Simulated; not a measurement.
# How long does r²SCAN take for CH4KNSi?

CH4KNSi has 8 atoms, and is taken here as neutral and with spin multiplicity 1. A run at the r²SCAN-D4/def2-SVP level (90 basis functions) needed 0.72 s, on 2 threads of an AMD EPYC 9R45 (Zen 5).

Neighbour distances include: K–Si 3.86 Å, K–N 2.37 Å, Si–N 1.59 Å, Si–C 1.90 Å. Single points, computed with an electronic-structure code. Each run used 2 threads of an AMD EPYC 9R45 (Zen 5).

| Method | Basis | Energy (hartree) | Wall time | Notes |
| --- | --- | --- | --- | --- |
| r²SCAN-D4 | def2-SVP (90 functions) | −984.29497 | 0.72 s | no search from other starts |
| HF | STO-3G (36 functions) | −972.03629 | 0.12 s |  |

No cost ratio is given, since the runs differ in settings.

The r²SCAN-D4/def2-SVP run was launched with `dft run input.yaml --threads 2 --pin off --max-ram 4350MiB --events-out events.jsonl --progress --plain --runs-dir runs`.

Times are wall-clock times, each measured once on a shared host, where other jobs can slow it. The times of the program are those of a development build of December 2026. Unless noted, its times include a search for a lower state from other starts. The results hold for the settings shown, and need not be converged.
